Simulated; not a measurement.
# What PBE and PBE0 cost for C2B

C2B has 3 atoms, and is taken here with a charge of −1 and with spin multiplicity 3, which need not be its ground state. A run at the PBE0-D4/def2-TZVPD level (111 basis functions) finished in 2.5 s, on 4 threads of an Arm Neoverse V1. Every run below took under ten seconds.

Neighbour distances: C–C 1.28 Å, B–C 1.37 Å. Single points, run with an electronic-structure code. Settings: def2-TZVPD (111 functions); unrestricted; no search from other starts. Each run used 4 threads of an Arm Neoverse V1.

| Method | Energy (hartree) | Wall time | Notes |
| --- | --- | --- | --- |
| PBE-D4 | −100.74488 | 1.2 s | started from an earlier run |
| r²SCAN-D4 | −100.82415 | 4.1 s | started from an earlier run |
| PBE0-D4 | −100.74753 | 2.5 s |  |

No ratio to PBE-D4 is drawn for r²SCAN-D4 or PBE0-D4, because of different settings or a start from an earlier run. The highest filled level lies above zero in at least one run, where the extra charge is then held only by the finite basis.

The PBE0-D4 run was launched with `dft run in.yaml --threads 4 --pin off --events-out ev --progress --plain --max-ram 3916MiB`.

Times are wall-clock times, each measured once on a host shared with other jobs, which makes it rough. The program was a development build of December 2026, and later builds may differ in speed. The results hold for the settings shown, and need not be converged.
